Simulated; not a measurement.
# B2H2ClF: results and run times by method

B2H2ClF (SMILES BB(F)Cl) has 6 atoms, and is taken here as neutral and with spin multiplicity 1. A run at the CCSD(T)/def2-TZVPP level (163 basis functions) needed 19 s, on 2 threads of an Intel Xeon Platinum 8375C (Ice Lake). Every run below took under a minute.

Neighbour distances: B–Cl 1.77 Å, B–F 1.32 Å, B–B 1.67 Å, B–H 1.20 Å. Single points, run with an electronic-structure code. Settings: def2-TZVPP (163 functions). Each run used 2 threads of an Intel Xeon Platinum 8375C (Ice Lake).
- PBE-D4: 1.6 s; energy −610.70828 hartree
- r²SCAN-D4: 3.2 s; energy −610.97058 hartree
- B3LYP-D4: 1.6 s; energy −611.11093 hartree
- PBE0-D4: 2.3 s; energy −610.75901 hartree, HOMO–LUMO gap 6.48 eV
- ωB97M-V: 4.5 s; energy −611.00393 hartree
- CCSD(T) (8 frozen orbitals): 19 s; energy −610.30081 hartree, correlation energy −0.68530 hartree

With matching settings and hardware, r²SCAN-D4 took about 2.0 times as long as PBE-D4, ωB97M-V about 2.9 times and CCSD(T) about 12 times.

The CCSD(T) run was launched with `dft run in.yaml --threads 2 --pin off --events-out ev --progress --plain --max-ram 4352MiB`.

Each time is the wall time of a single run on a shared host, where other jobs can slow it. The times of the program are those of a development build of December 2026. Unless noted, its times include a search for a lower state from other starts. Results belong to these settings; their convergence is not shown here.
